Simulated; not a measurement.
# Timings for CH4FMgNO: r²SCAN, CCSD(T) and more

CH4FMgNO has 9 atoms, and is taken here as neutral and with spin multiplicity 1. A run at the CCSD(T)/def2-SVP level (94 basis functions) finished in 11 s, on 2 threads of an Arm Neoverse V1.

Neighbour distances include: Mg–F 1.77 Å, Mg–O 1.89 Å, Mg–N 2.19 Å, Mg–C 2.51 Å. Single points, run with an electronic-structure code. Each one ran with 2 threads of an Arm Neoverse V1.
- MP2 (def2-TZVPP, 212 functions; 5 frozen orbitals): 4.5 s; energy −469.87264 hartree, correlation energy −1.08229 hartree
- CCSD(T) (def2-SVP, 94 functions; 5 frozen orbitals): 11 s; energy −469.16465 hartree, correlation energy −0.77004 hartree

No ratio is drawn from the two times, since the runs differ in settings.

Another geometry was used too. Neighbour distances include: Mg–F 1.70 Å, Mg–O 1.78 Å, Mg–N 2.07 Å, Mg–C 2.33 Å. Single point, computed with an electronic-structure code. Settings: def2-SVP (94 functions); no search from other starts. r²SCAN-D4 took 2.1 s on 2 threads of an Arm Neoverse V1. Result: energy −470.07999 hartree.

The CCSD(T)/def2-SVP run was launched with `dft run input.yaml --threads 2 --pin off --max-ram 4350MiB --events-out events.jsonl --progress --plain --runs-dir runs`.

Times are wall-clock times, each measured once on a host shared with other jobs, which makes it rough. The times of the program are those of a development build of December 2026. Unless noted, its times include a search for a lower state from other starts. The results hold for the settings shown, and need not be converged.
